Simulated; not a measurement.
# Timings for BGeSiH6F: r²SCAN, CCSD(T) and more

BGeSiH6F (SMILES [BH2][GeH2][SiH2]F) has 10 atoms, and is taken here as neutral and with spin multiplicity 1. A run at the CCSD(T)/def2-SVP level (108 basis functions) took 8.1 s, on 2 threads of an Arm Neoverse V2. Every run below took under ten seconds.

Neighbour distances include: Ge–Si 2.39 Å, B–Ge 2.05 Å, Si–F 1.63 Å, Ge–H 1.54 Å. Single points, computed with an electronic-structure code. Each run used 2 threads of an Arm Neoverse V2.
- PBE0 (def2-TZVPD, 228 functions; also forces): 7.5 s; energy −2494.35619 hartree, HOMO–LUMO gap 5.35 eV, dipole 1.69 D
- MP2 (def2-TZVPP, 236 functions; 16 frozen orbitals): 4.5 s; energy −2492.74405 hartree, correlation energy −0.73519 hartree
- CCSD(T) (def2-SVP, 108 functions; 16 frozen orbitals): 8.1 s; energy −2492.13654 hartree, correlation energy −0.65799 hartree

No ratio to PBE0/def2-TZVPD is drawn for MP2/def2-TZVPP or CCSD(T)/def2-SVP, since the runs differ in settings.

Another geometry was used too. Neighbour distances include: Ge–Si 2.34 Å, B–Ge 1.99 Å, Si–F 1.61 Å, Ge–H 1.51 Å. Single point, computed with an electronic-structure code. Settings: def2-SVP (108 functions); no search from other starts. r²SCAN-D4 took 2.2 s on 2 threads of an Arm Neoverse V2. Result: energy −2494.25225 hartree, HOMO–LUMO gap 4.13 eV.

The CCSD(T)/def2-SVP run was launched with `dft run input.yaml --threads 2 --pin off --max-ram 4350MiB --events-out events.jsonl --progress --plain --runs-dir runs`.

Times are wall-clock times, each measured once on a shared host, where other jobs can slow it. The program was a development build of December 2026, and later builds may differ in speed. Unless noted, its times include a search for a lower state from other starts. The results hold for the settings shown, and need not be converged.
